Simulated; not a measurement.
# What PBE and PBE0 cost for C2CuNO

C2CuNO has 5 atoms, and is taken here with a charge of −1 and with spin multiplicity 2. A run at the PBE0-D4/def2-TZVPD level (199 basis functions) needed 37 s, on 4 threads of an AMD EPYC 7B13 (Zen 3), building on an earlier run. Every run below took under a minute.

Neighbour distances: Cu–C 1.84 to 1.87 Å, C–O 1.13 Å, C–N 1.16 Å. Single points, run with an electronic-structure code. Settings: def2-TZVPD (199 functions); unrestricted; no search from other starts; started from an earlier run. Each run used 4 threads of an AMD EPYC 7B13 (Zen 3).
- PBE-D4: 14 s; energy −1846.38746 hartree
- r²SCAN-D4: 43 s; energy −1846.73404 hartree
- PBE0-D4: 37 s; energy −1846.36457 hartree

No ratio to PBE-D4 is drawn for r²SCAN-D4 or PBE0-D4, because of a start from an earlier run. The highest filled level lies above zero in at least one run, where the extra charge is then held only by the finite basis.

The PBE0-D4 run was launched with `dft run in.yaml --threads 4 --pin off --events-out ev --progress --plain --max-ram 3916MiB`.

Times are wall-clock times, each measured once on a host shared with other jobs, which makes it rough. The program was a development build of December 2026, and later builds may differ in speed. The results hold for the settings shown, and need not be converged.
